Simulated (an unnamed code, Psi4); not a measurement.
# How long does CCSD(T) take for TeCl2?

TeCl2 (SMILES Cl[Te]Cl) has 3 atoms, and is taken here as neutral and with spin multiplicity 1. A run at the CCSD(T)/def2-TZVPP level (134 basis functions) took 19 s in the unnamed code, on one NVIDIA H100 GPU and 2 threads of an AMD EPYC 7R13 (Zen 3).

Neighbour distances: Te–Cl 2.32 Å. Single points, computed with the unnamed code. Settings: core potential.

| Method | Basis | Energy (hartree) | Correlation energy (hartree) | HOMO–LUMO gap (eV) | Dipole (D) | Wall time | Hardware | Notes |
| --- | --- | --- | --- | --- | --- | --- | --- | --- |
| LDA | def2-TZVPP (134 functions) | −1185.13454 | – | 1.97 | – | 0.91 s | 2 threads, AMD EPYC 7R13 (Zen 3) |  |
| revPBE-D4 | def2-TZVPP (134 functions) | −1188.37648 | – | 2.10 | – | 1.2 s | 2 threads, AMD EPYC 7R13 (Zen 3) |  |
| B97M-V | def2-TZVPP (134 functions) | −1188.23974 | – | 2.61 | – | 3.8 s | 2 threads, AMD EPYC 7R13 (Zen 3) |  |
| r²SCAN-D4 | def2-TZVPP (134 functions) | −1188.53167 | – | 2.42 | 1.83 | 3.0 s | 2 threads, AMD EPYC 7R13 (Zen 3) | also forces |
| HSE06-D4 | def2-TZVPP (134 functions) | −1188.18266 | – | 3.23 | – | 2.2 s | 2 threads, AMD EPYC 7R13 (Zen 3) |  |
| LC-ωPBE | def2-TZVPP (134 functions) | −1188.26314 | – | 8.78 | – | 1.9 s | 2 threads, AMD EPYC 7R13 (Zen 3) |  |
| PBE0-D4 | def2-TZVPP (134 functions) | −1188.19952 | – | 4.00 | – | 2.0 s | 2 threads, AMD EPYC 7R13 (Zen 3) |  |
| B2PLYP | def2-TZVPP (134 functions) | −1188.05031 | – | – | – | 4.3 s | 2 threads, AMD EPYC 7R13 (Zen 3) | 14 frozen orbitals |
| RPA@PBE | def2-TZVPP (134 functions) | −1187.20784 | −1.19330 | – | – | 3.0 s | 2 threads, AMD EPYC 7R13 (Zen 3) | 14 frozen orbitals |
| CCSD(T) | def2-SVP (62 functions) | −1186.13444 | −0.41712 | – | – | 1.6 s | 2 threads, AMD EPYC 7R13 (Zen 3) | 14 frozen orbitals |
| CCSD(T) | def2-TZVPP (134 functions) | −1186.92354 | −0.86726 | – | – | 19 s | 1 × NVIDIA H100 + 2 threads, AMD EPYC 7R13 (Zen 3) | 14 frozen orbitals |

No ratio to LDA/def2-TZVPP is drawn for the higher levels, because of different hardware or settings or a very short run. A busy host probably lengthened the run of CCSD(T)/def2-TZVPP.

Another geometry was used too. Neighbour distances: Te–Cl 2.33 Å. Single points, computed with Psi4 1.11. Settings: def2-SVP (62 functions); core potential.

| Method | Energy (hartree) | Correlation energy (hartree) | HOMO–LUMO gap (eV) | Dipole (D) | Notes |
| --- | --- | --- | --- | --- | --- |
| PBE | −1187.76772 | – | 1.87 | 1.98 | also forces |
| TPSS | −1188.09179 | – | 2.04 | 2.10 |  |
| HF | −1185.71748 | – | 9.77 | 2.63 |  |
| PBE0 | −1187.85611 | – | 3.83 | 2.22 | also forces |
| MP2 | −1186.09192 | −0.37444 | – | – | 14 frozen orbitals |
| CCSD(T) | −1186.13471 | −0.41723 | – | – | 14 frozen orbitals |

MP2 gives 90 % of the correlation energy of CCSD(T).

The CCSD(T)/def2-TZVPP run was launched with `dft run in.yaml --threads 2 --pin off --events-out ev --progress --plain --max-ram 32768MiB --backend cuda --devices 0, --max-vram 18GiB`.

Times are wall-clock times, each measured once on a host shared with other jobs, which makes it rough. Other jobs may have used the GPU too. The unnamed code was a development build of December 2026, and later builds may differ in speed. Unless noted, its times include a search for a lower state from other starts. Results belong to these settings; their convergence is not shown here.
